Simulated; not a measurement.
Timings for In3As3: PBE, RPA@PBE and more

In3As3 has 6 atoms, and is taken here as neutral and with spin multiplicity 1. A run at the RPA@PBE/def2-TZVP level (294 basis functions) needed 23 s, on 4 threads of an Arm Neoverse V2, building on an earlier run. Every run below took under a minute.

Neighbour distances: In–In 3.14 Å, In–As 2.74 to 3.04 Å, As–As 2.46 to 2.51 Å. Single points, computed with an electronic-structure code. Settings: def2-TZVP (294 functions); no search from other starts; core potential; started from an earlier run. Hardware for each run: 4 threads of an Arm Neoverse V2.

Method     Energy (hartree)  Correlation energy (hartree)  HOMO–LUMO gap (eV)  Dipole (D)  Wall time  Notes
PBE-D4     −7277.30578       –                             1.98                –           7.0 s
B97M-V     −7277.01670       –                             2.15                –           27 s
r²SCAN-D4  −7278.45657       –                             2.22                1.06        19 s       also forces
HF         −7270.40829       –                             7.10                –           23 s
BHLYP-D4   −7277.98788       –                             4.48                –           22 s
PBE0-D4    −7277.47101       –                             3.24                –           23 s
MP2        −7272.07359       −1.66519                      –                   –           20 s       39 frozen orbitals
RPA@PBE    −7272.56511       −2.26872                      –                   –           23 s       39 frozen orbitals

No ratio to PBE-D4 is drawn for the higher levels, because of different settings or a start from an earlier run.

The RPA@PBE run was launched with:
    dft run in.yaml --threads 4 --pin off --events-out ev --progress --plain --max-ram 4787MiB

Times are wall-clock times, each measured once on a host shared with other jobs, which makes it rough. The times of the program are those of a development build of December 2026. Results belong to these settings; their convergence is not shown here.
